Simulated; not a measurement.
# GeSiH2BrF: results and run times by method

GeSiH2BrF (SMILES [F][Ge][SiH2]Br) has 6 atoms, and is taken here as neutral and with spin multiplicity 3, which need not be its ground state. A run at the r²SCAN-D4/def2-SVP level (106 basis functions) finished in 2.9 s, on 2 threads of an Intel Xeon at 2.7 GHz. Every run below took under ten seconds.

Neighbour distances: Si–Br 2.26 Å, Ge–Si 2.41 Å, Ge–F 1.84 Å, Si–H 1.46 Å. Single points, run with an electronic-structure code. Settings: unrestricted. Hardware for each run: 2 threads of an Intel Xeon at 2.7 GHz.

| Method | Basis | Energy (hartree) | Wall time | Notes |
| --- | --- | --- | --- | --- |
| r²SCAN-D4 | def2-SVP (106 functions) | −5040.87685 | 2.9 s | no search from other starts |
| HF | STO-3G (52 functions) | −4981.19169 | 1.5 s |  |

No cost ratio is given, since the runs differ in settings.

The r²SCAN-D4/def2-SVP run was launched with `dft run input.yaml --threads 2 --pin off --max-ram 4350MiB --events-out events.jsonl --progress --plain --runs-dir runs`.

Times are wall-clock times, each measured once on a shared host, where other jobs can slow it. The times of the program are those of a development build of December 2026. Unless noted, its times include a search for a lower state from other starts. The results hold for the settings shown, and need not be converged.
